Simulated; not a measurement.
# Timings for ZnNH3S: HF and r²SCAN

ZnNH3S has 6 atoms, and is taken here as neutral and with spin multiplicity 1. A run at the r²SCAN-D4/def2-SVP level (78 basis functions) needed 1.2 s, on 2 threads of an Intel Xeon Platinum 8259CL (Cascade Lake). Every run below took under ten seconds.

Neighbour distances: Zn–N 1.74 Å, S–H 1.33 Å, N–H 1.02 Å. No bond of normal length joins ZnNH and H2S, which come within 2.89 Å. Single points, run with an electronic-structure code. Each one ran with 2 threads of an Intel Xeon Platinum 8259CL (Cascade Lake).
- r²SCAN-D4 (def2-SVP, 78 functions; no search from other starts): 1.2 s; energy −2233.51856 hartree, HOMO–LUMO gap 0.90 eV
- HF (STO-3G, 35 functions): 1.1 s; energy −2205.88775 hartree

No ratio is drawn from the two times, since the runs differ in settings.

The r²SCAN-D4/def2-SVP run was launched with `dft run input.yaml --threads 2 --pin off --max-ram 5220MiB --events-out events.jsonl --progress --plain --runs-dir runs`.

Each time is the wall time of a single run on a host shared with other jobs, which makes it rough. The times of the program are those of a development build of December 2026. Unless noted, its times include a search for a lower state from other starts. The results hold for the settings shown, and need not be converged.
